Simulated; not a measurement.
# C5H7NO2 at 2 levels of theory: results, times and hardware

C5H7NO2 (SMILES CCC(=O)OCC#N) has 15 atoms, and is taken here as neutral and with spin multiplicity 1. A run at the r²SCAN-D4/def2-SVP level (147 basis functions) needed 2.0 s, on 4 threads of an Arm Neoverse V2. Every run below took under ten seconds.

Neighbour distances: C–O 1.20 to 1.43 Å, C–N 1.14 Å, C–C 1.45 to 1.53 Å, C–H 1.09 to 1.10 Å. Single points, run with an electronic-structure code. Each one ran with 4 threads of an Arm Neoverse V2.

| Method | Basis | Energy (hartree) | Wall time | Notes |
| --- | --- | --- | --- | --- |
| r²SCAN-D4 | def2-SVP (147 functions) | −399.41089 | 2.0 s | no search from other starts |
| HF | STO-3G (47 functions) | −392.50389 | 0.20 s |  |

No ratio is drawn from the two times, since the runs differ in settings.

The r²SCAN-D4/def2-SVP run was launched with `dft run input.yaml --threads 4 --pin off --max-ram 7830MiB --events-out events.jsonl --progress --plain --runs-dir runs`.

Times are wall-clock times, each measured once on a host shared with other jobs, which makes it rough. The program was a development build of December 2026, and later builds may differ in speed. Unless noted, its times include a search for a lower state from other starts. The results hold for the settings shown, and need not be converged.
